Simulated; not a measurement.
# The cost of calculations on Ga27CAs27

The system is a supercell of composition Ga27CAs27. A run at the HSE06 level (55 atoms, 1×1×1 shifted k mesh) took 32 s, on one NVIDIA H100 GPU and 2 threads of an AMD EPYC 7R13 (Zen 3). Every run below took under a minute.

Cell: 55 atoms, edges of 12.017 Å, angles of 60°, 22.31 Å³ per atom. Single points with forces, run with an electronic-structure code. Settings: no spin polarisation. Each one ran with one NVIDIA H100 GPU and 2 threads of an AMD EPYC 7R13 (Zen 3).

| Method | Basis | k mesh | Gap (eV) | Largest force (eV/Å) | Wall time |
| --- | --- | --- | --- | --- | --- |
| PBE | PAW (an earlier set), 420 eV | 2×2×2 shifted | 0.60 | 0.223 | 3.4 s |
| r²SCAN | PAW (an earlier set), 500 eV | 1×1×1 shifted | 1.12 | 0.236 | 3.9 s |
| HSE06 | PAW (an earlier set), 420 eV | 1×1×1 shifted | – | 0.231 | 32 s |

No ratio to PBE is drawn for r²SCAN or HSE06, since the runs differ in settings. At one k point in this cell, the results of HSE06 may be off.

Times are wall-clock times, each measured once on a host shared with other jobs, which makes it rough. Other jobs may have used the GPU too. The program was a development build of December 2026, and later builds may differ in speed. Gaps lie between the cell's highest filled and lowest empty level on the k mesh. The results hold for the settings shown, and need not be converged.
